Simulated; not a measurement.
How long does HSE06 take for Al49O71?

The system is a supercell of composition Al49O71 with a charge of +1 per cell. A run at the HSE06 level (120 atoms, 1×1×1 shifted k mesh) finished in 21 s, on one NVIDIA GB200 GPU and 8 threads of an Arm Neoverse V2.

Cell: 120 atoms, edges of 9.548, 9.548 and 13.014 Å, angles of 90°, 90° and 120°, 8.56 Å³ per atom. Single point with forces, populations and analysis of states, computed with an electronic-structure code. Settings: plane waves to 420 eV with PAW; a 1×1×1 shifted k mesh; no spin polarisation; symmetry off. HSE06 took 21 s on one NVIDIA GB200 GPU and 8 threads of an Arm Neoverse V2. Result: gap 2.72 eV, largest force 0.216 eV/Å.

Starting cell: 120 atoms, edges of 9.548, 9.548 and 13.014 Å, angles of 90°, 90° and 120°, 8.56 Å³ per atom. Its atoms' positions may differ from those above. Relaxation of the atoms, run with an electronic-structure code. Further output: populations. Settings: plane waves to 420 eV with PAW; a 1×1×1 shifted k mesh; no spin polarisation; symmetry off. PBEsol took 15 s on one NVIDIA GB200 GPU and 8 threads of an Arm Neoverse V2. Result: gap 1.62 eV.

The HSE06 run was launched with:
    dft run in.yaml --threads 8 --pin off --max-ram 118750MiB --runs-dir r --events-out ev --progress --plain --backend cuda --devices 0, --max-vram 170GiB

Each time is the wall time of a single run on a shared host, where other jobs can slow it. Other jobs may have used the GPU too. The program was a development build of December 2026, and later builds may differ in speed. Gaps lie between the cell's highest filled and lowest empty level on the k mesh. The 1×1×1 mesh is coarse, and a denser one would cost more. The results hold for the settings shown, and need not be converged.
